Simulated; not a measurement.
# What HF and r²SCAN cost for GaAlSiH3Cl

GaAlSiH3Cl has 7 atoms, and is taken here as neutral and with spin multiplicity 1. A run at the r²SCAN-D4/def2-SVP level (101 basis functions) took 6.6 s, on 1 thread of an Intel Xeon at 2.5 GHz (Skylake/Cascade Lake).

Neighbour distances include: Ga–Cl 2.37 Å, Ga–Al 2.76 Å, Si–Cl 2.39 Å, Al–Si 2.48 Å. Single points, run with an electronic-structure code. Hardware for each run: 1 thread of an Intel Xeon at 2.5 GHz (Skylake/Cascade Lake).
- r²SCAN-D4 (def2-SVP, 101 functions; no search from other starts): 6.6 s; energy −2918.09459 hartree, HOMO–LUMO gap 1.44 eV
- HF (STO-3G, 48 functions): 5.7 s; energy −2881.67669 hartree

No ratio is drawn from the two times, since the runs differ in settings.

The r²SCAN-D4/def2-SVP run was launched with `dft run input.yaml --threads 1 --pin off --max-ram 2610MiB --events-out events.jsonl --progress --plain --runs-dir runs`.

Times are wall-clock times, each measured once on a shared host, where other jobs can slow it. The times of the program are those of a development build of December 2026. Unless noted, its times include a search for a lower state from other starts. Results belong to these settings; their convergence is not shown here.
